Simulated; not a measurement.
# Timings for Cs8Pb7Br24: PBEsol and HSE06

The system is a supercell of composition Cs8Pb7Br24 with a charge of −1 per cell. A run at the HSE06 level (39 atoms, 1×1×1 shifted k mesh) took 1.8 min, on one NVIDIA H100 GPU and 4 threads of an AMD EPYC 7R13 (Zen 3).

Cell: 39 atoms, edges of 11.763 Å, angles of 90°, 41.74 Å³ per atom. Single point with forces, populations, fields on a grid and analysis of states, computed with an electronic-structure code. Settings: plane waves to 420 eV with PAW; a 1×1×1 shifted k mesh; spin-polarised; symmetry off. HSE06 took 1.8 min on one NVIDIA H100 GPU and 4 threads of an AMD EPYC 7R13 (Zen 3). Result: largest force 0.083 eV/Å.

At one k point in this cell, the results of HSE06 may be off.

Starting cell: 39 atoms, edges of 11.763 Å, angles of 90°, 41.74 Å³ per atom. Its atoms' positions may differ from those above. Relaxation of the atoms, run with an electronic-structure code. Further output: populations. Settings: plane waves to 420 eV with PAW; a 1×1×1 shifted k mesh; spin-polarised; symmetry off. PBEsol took 81 s on one NVIDIA H100 GPU and 4 threads of an AMD EPYC 7R13 (Zen 3). Result: gap 0.05 eV, net moment 0.99 μB.

The HSE06 run was launched with `dft run in.yaml --threads 4 --pin off --max-ram 42750MiB --runs-dir r --events-out ev --progress --plain --backend cuda --devices 0, --max-vram 37GiB`.

Each time is the wall time of a single run on a shared host, where other jobs can slow it. Other jobs may have used the GPU too. The program was a development build of December 2026, and later builds may differ in speed. With spin, its times can include a search for a lower state. Gaps lie between the cell's highest filled and lowest empty level on the k mesh. The results hold for the settings shown, and need not be converged.
